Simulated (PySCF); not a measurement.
# CH3BFN: results and run times by method

The system is CH3BFN in a periodic box. A run at the G₀W₀@PBE0 level (7 atoms, 1×1×1 k mesh) took 15 s in PySCF, on 2 threads of an Arm Neoverse V2, building on an earlier run. Every run below took under a minute.

Cell: 7 atoms, edges of 12.000, 14.000 and 12.000 Å, angles of 90°. Single points, run with PySCF 2.14.0. Settings: Gaussian basis 6-31g* (all-electron); a 1×1×1 k mesh; no spin polarisation; integrals read from an earlier run. Each run used 2 threads of an Arm Neoverse V2.

| Method | Gap (eV) | Correlation energy (eV/atom) | Wall time | Notes |
| --- | --- | --- | --- | --- |
| RPA@PBE | – | −3.175 | 17 s | 4 frozen bands; time includes a second solve with a finite-size correction |
| G₀W₀@PBE0 | 13.05 | – | 15 s | 4 frozen bands |

No ratio is drawn from the two times, because of a start from an earlier run. The 13.05 eV of G₀W₀@PBE0 is a quasiparticle gap; its starting point has 8.25 eV.

The G₀W₀@PBE0 run was launched with `OMP_NUM_THREADS=2 python -u run.py > log`.

Times are wall-clock times, each measured once on a shared host, where other jobs can slow it. Gaps lie between the cell's highest filled and lowest empty level on the k mesh. The results hold for the settings shown, and need not be converged.
